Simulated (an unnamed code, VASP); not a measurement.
# Timings for C35H36: HSE06 and more

The system is a periodic cell of composition C35H36. A run at the HSE06 level (71 atoms, 1×1×1 k mesh) finished in 8.8 min in the unnamed code, on 7 threads of an Arm Neoverse V2.

Cell: 71 atoms, edges of 19.200 Å, angles of 90°. Single points with forces, populations and analysis of states, run with the unnamed code. Settings: plane waves to 420 eV with PAW; a 1×1×1 k mesh; no spin polarisation. Each one ran with 7 threads of an Arm Neoverse V2.
- HSE06: 8.8 min; gap 5.60 eV, largest force 0.366 eV/Å
- PBE0: 8.5 min; gap 6.23 eV, largest force 0.369 eV/Å

No cost ratio is given, because of possibly different loads on the hosts.

The cell is the same as above. Single point with forces and stress, run with VASP 6.6.1. Settings: plane waves to 520 eV with PAW (C, H); a 1×1×1 k mesh; no spin polarisation. PBEsol result: gap 4.65 eV, largest force 0.038 eV/Å.

Each time is the wall time of a single run on a shared host, where other jobs can slow it. The times of the unnamed code are those of a development build of December 2026. Gaps lie between the cell's highest filled and lowest empty level on the k mesh. The results hold for the settings shown, and need not be converged.
